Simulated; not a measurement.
# C2H3AlF2: results and run times by method

C2H3AlF2 has 8 atoms, and is taken here as neutral and with spin multiplicity 1. A run at the r²SCAN-D4/def2-SVP level (89 basis functions) took 1.3 s, on 1 thread of an Intel Xeon 6975P-C (Granite Rapids). Every run below took under ten seconds.

Neighbour distances include: Al–F 1.65 to 2.03 Å, Al–C 2.02 to 2.42 Å, C–F 1.43 Å, C–C 1.32 Å. Single points, computed with an electronic-structure code. Each one ran with 1 thread of an Intel Xeon 6975P-C (Granite Rapids).
- r²SCAN-D4 (def2-SVP, 89 functions; no search from other starts): 1.3 s; energy −519.72457 hartree, HOMO–LUMO gap 6.11 eV
- HF (STO-3G, 32 functions): 0.14 s; energy −511.66265 hartree

No cost ratio is given, since the runs differ in settings.

The r²SCAN-D4/def2-SVP run was launched with `dft run input.yaml --threads 1 --pin off --max-ram 2610MiB --events-out events.jsonl --progress --plain --runs-dir runs`.

Each time is the wall time of a single run on a shared host, where other jobs can slow it. The times of the program are those of a development build of December 2026. Unless noted, its times include a search for a lower state from other starts. Results belong to these settings; their convergence is not shown here.
